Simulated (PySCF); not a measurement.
# C5H5NSSi at 2 levels of theory: results, times and hardware

C5H5NSSi (SMILES C#Cc1ncc([SiH3])s1) has 13 atoms, and is taken here as neutral and with spin multiplicity 1. An NMR calculation at the BHandHLYP/pcSseg-1 level (175 basis functions) took 29 s in PySCF, on 1 thread of an Intel Xeon Platinum 8259CL (Cascade Lake). Every run below took under a minute.

Neighbour distances include: C–S 1.73 to 1.74 Å, Si–C 1.86 Å, C–N 1.30 to 1.35 Å, C–C 1.20 to 1.41 Å. NMR calculation, run with PySCF 2.14.0 (with in-house routines). Settings: pcSseg-1 (175 functions); density fitting; continuum solvent, dimethylsulfoxide. BHandHLYP took 29 s on 1 thread of an Intel Xeon Platinum 8259CL (Cascade Lake). Result: mean C shielding 57.6 ppm, mean H shielding 26.79 ppm, HOMO–LUMO gap 7.00 eV.

Another geometry was used too. Neighbour distances include: C–S 1.73 to 1.77 Å, Si–C 1.87 Å, C–N 1.29 to 1.34 Å, C–C 1.20 to 1.40 Å. NMR calculation, run with PySCF 2.14.0 (with in-house routines). Settings: pcSseg-1 (175 functions); density fitting; continuum solvent, cyclohexane. KT2 took 24 s on 1 thread of an Intel Xeon Platinum 8259CL (Cascade Lake). Result: mean C shielding 69.2 ppm, mean H shielding 26.49 ppm, HOMO–LUMO gap 3.48 eV.

Times are wall-clock times, each measured once on a shared host, where other jobs can slow it. Results belong to these settings; their convergence is not shown here.
